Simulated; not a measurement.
Timings for ZrSi: PBE, CCSDTQ and more

ZrSi has 2 atoms, and is taken here with a charge of +1 and with spin multiplicity 2. A run at the CCSDTQ/def2-SVP level (49 basis functions) finished in 74 s, on one NVIDIA H100 GPU and 2 threads of an AMD EPYC 7R13 (Zen 3). Every run below took under five minutes.

Neighbour distances: Zr–Si 2.39 Å. Single points, run with an electronic-structure code. Settings: core potential.

Method    Basis                      Energy (hartree)  Correlation energy (hartree)  Wall time  Hardware                                            Notes
PBE       def2-TZVPP (98 functions)  −335.99920        –                             21 s       1 × NVIDIA H100 + 2 threads, AMD EPYC 7R13 (Zen 3)  unrestricted
B97M-V    def2-TZVPP (98 functions)  −336.05844        –                             29 s       1 × NVIDIA H100 + 2 threads, AMD EPYC 7R13 (Zen 3)  unrestricted
r²SCAN    def2-TZVPP (98 functions)  −336.12249        –                             24 s       1 × NVIDIA H100 + 2 threads, AMD EPYC 7R13 (Zen 3)  unrestricted
HF        def2-TZVPP (98 functions)  −335.11943        –                             45 s       1 thread, AMD EPYC 7R13 (Zen 3)                     unrestricted
B3LYP     def2-TZVPP (98 functions)  −336.15987        –                             23 s       1 × NVIDIA H100 + 2 threads, AMD EPYC 7R13 (Zen 3)  unrestricted
PBE0      def2-TZVPP (98 functions)  −335.99307        –                             16 s       1 × NVIDIA H100 + 2 threads, AMD EPYC 7R13 (Zen 3)  unrestricted
ωB97M-V   def2-TZVPP (98 functions)  −336.01636        –                             14 s       1 × NVIDIA H100 + 2 threads, AMD EPYC 7R13 (Zen 3)  unrestricted
B2PLYP    def2-TZVPP (98 functions)  −335.84244        –                             34 s       1 × NVIDIA H100 + 2 threads, AMD EPYC 7R13 (Zen 3)  9 frozen orbitals; unrestricted
RPA@PBE   def2-TZVPP (98 functions)  −335.38199        −0.32697                      27 s       1 × NVIDIA H100 + 2 threads, AMD EPYC 7R13 (Zen 3)  9 frozen orbitals; unrestricted
CCSD(T)   def2-TZVPP (98 functions)  −335.28787        −0.21723                      53 s       1 × NVIDIA H100 + 2 threads, AMD EPYC 7R13 (Zen 3)  9 frozen orbitals; restricted open-shell
CCSDT(Q)  def2-TZVPP (98 functions)  −335.29268        −0.22204                      55 s       1 × NVIDIA H100 + 2 threads, AMD EPYC 7R13 (Zen 3)  9 frozen orbitals; restricted open-shell
CCSDTQ    def2-SVP (49 functions)    −335.15123        −0.19297                      74 s       1 × NVIDIA H100 + 2 threads, AMD EPYC 7R13 (Zen 3)  9 frozen orbitals; restricted open-shell

No ratio to PBE/def2-TZVPP is drawn for the higher levels, because of different settings or searches for a lower state. ⟨S²⟩ of the unrestricted determinant reaches 2.35, against 0.75 for a pure spin state. CCSDT(Q)/def2-TZVPP lies 4.81 millihartree below CCSD(T)/def2-TZVPP. The T1 diagnostic reaches 0.072, so coupled cluster is less dependable here than usual.

The CCSDTQ/def2-SVP run was launched with:
    dft run in.yaml --threads 2 --pin off --events-out ev --progress --plain --max-ram 16896MiB --backend cuda --devices 0, --max-vram 18GiB

Each time is the wall time of a single run on a host shared with other jobs, which makes it rough. Other jobs may have used the GPU too. The times of the program are those of a development build of December 2026. Unless noted, its times include a search for a lower state from other starts. The results hold for the settings shown, and need not be converged.
